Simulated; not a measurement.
# BSi2H6F: results and run times by method

BSi2H6F (SMILES F[BH2-][SiH+][SiH3]) has 10 atoms, and is taken here as neutral and with spin multiplicity 1. A run at the r²SCAN-D4/def2-SVP level (94 basis functions) finished in 3.0 s, on 1 thread of an Arm Neoverse V2. Every run below took under ten seconds.

Neighbour distances include: Si–Si 2.33 Å, B–Si 2.01 Å, B–F 1.44 Å, Si–H 1.47 to 1.49 Å. Single points, computed with an electronic-structure code. Hardware for each run: 1 thread of an Arm Neoverse V2.

| Method | Basis | Energy (hartree) | Wall time | Notes |
| --- | --- | --- | --- | --- |
| r²SCAN-D4 | def2-SVP (94 functions) | −706.83738 | 3.0 s | no search from other starts |
| HF | STO-3G (34 functions) | −697.06505 | 0.20 s |  |

No ratio is drawn from the two times, since the runs differ in settings.

The r²SCAN-D4/def2-SVP run was launched with `dft run input.yaml --threads 1 --pin off --max-ram 2610MiB --events-out events.jsonl --progress --plain --runs-dir runs`.

Times are wall-clock times, each measured once on a shared host, where other jobs can slow it. The program was a development build of December 2026, and later builds may differ in speed. Unless noted, its times include a search for a lower state from other starts. Results belong to these settings; their convergence is not shown here.
